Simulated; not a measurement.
# B19N17 at 4 levels of theory: results, times and hardware

The system is a supercell of composition B19N17 with a charge of +1 per cell. A run at the HSE06 level (36 atoms, 1×1×1 shifted k mesh) took 14 s, on 8 threads of an AMD EPYC 9R45 (Zen 5), building on an earlier run. Every run below took under a minute.

Cell: 36 atoms, edges of 7.465, 7.465 and 6.495 Å, angles of 90°, 90° and 120°, 8.71 Å³ per atom. Single points with forces, computed with an electronic-structure code. Settings: a 1×1×1 shifted k mesh; spin-polarised; total moment held. Hardware for each run: 8 threads of an AMD EPYC 9R45 (Zen 5).

| Method | Basis | Gap (eV) | Largest force (eV/Å) | Net moment (μB) | Wall time | Notes |
| --- | --- | --- | --- | --- | --- | --- |
| LDA | PAW (an earlier set), 420 eV | 0.56 | 0.201 | 1.00 | 1.6 s |  |
| PBE | PAW (an earlier set), 550 eV | 0.78 | 0.019 | 1.00 | 2.4 s |  |
| r²SCAN | PAW (an earlier set), 500 eV | 1.32 | 0.376 | 1.00 | 4.0 s |  |
| HSE06 | PAW (an earlier set), 420 eV | 2.07 | 0.549 | 1.00 | 14 s | started from an earlier run; also populations, field gradients and analysis of states |

No ratio to PBE is drawn for r²SCAN or HSE06, since the runs differ in settings. The gap is 1.51 eV wider with HSE06 than with LDA.

The HSE06 run was launched with `dft run input.yaml --threads 8 --pin off --max-ram 18841MiB --backend cpu --events-out ev --progress --plain --runs-dir out`.

Each time is the wall time of a single run on a host shared with other jobs, which makes it rough. The program was a development build of December 2026, and later builds may differ in speed. With spin, its times can include a search for a lower state. Gaps lie between the cell's highest filled and lowest empty level on the k mesh. The 1×1×1 mesh is coarse, and a denser one would cost more. Results belong to these settings; their convergence is not shown here.
